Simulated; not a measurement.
# Timings for Ga32As31: PBEsol and HSE06

The system is a supercell of composition Ga32As31 with a charge of −2 per cell. A run at the HSE06 level (63 atoms, 1×1×1 shifted k mesh) needed 2.3 min, on one NVIDIA GB300 GPU and 8 threads of an Arm Neoverse V2.

Cell: 63 atoms, edges of 11.320 Å, angles of 90°, 23.02 Å³ per atom. Single point with forces, populations and analysis of states, run with an electronic-structure code. Settings: plane waves to 420 eV with PAW; a 1×1×1 shifted k mesh; spin-polarised; symmetry off. HSE06 took 2.3 min on one NVIDIA GB300 GPU and 8 threads of an Arm Neoverse V2. Result: largest force 0.215 eV/Å.

At one k point in this cell, the results of HSE06 may be off.

Starting cell: 63 atoms, edges of 11.320 Å, angles of 90°, 23.02 Å³ per atom. Its atoms' positions may differ from those above. Relaxation of the atoms, run with an electronic-structure code. Further output: populations. Settings: plane waves to 420 eV with PAW; a 1×1×1 shifted k mesh; spin-polarised; symmetry off. PBEsol took 42 s on one NVIDIA GB300 GPU and 8 threads of an Arm Neoverse V2. Result: gap 0.18 eV, net moment 1.00 μB.

The HSE06 run was launched with `dft run in.yaml --threads 8 --pin off --max-ram 118750MiB --runs-dir r --events-out ev --progress --plain --backend cuda --devices 0,`.

Each time is the wall time of a single run on a host shared with other jobs, which makes it rough. Other jobs may have used the GPU too. The program was a development build of December 2026, and later builds may differ in speed. With spin, its times can include a search for a lower state. Gaps lie between the cell's highest filled and lowest empty level on the k mesh. Results belong to these settings; their convergence is not shown here.
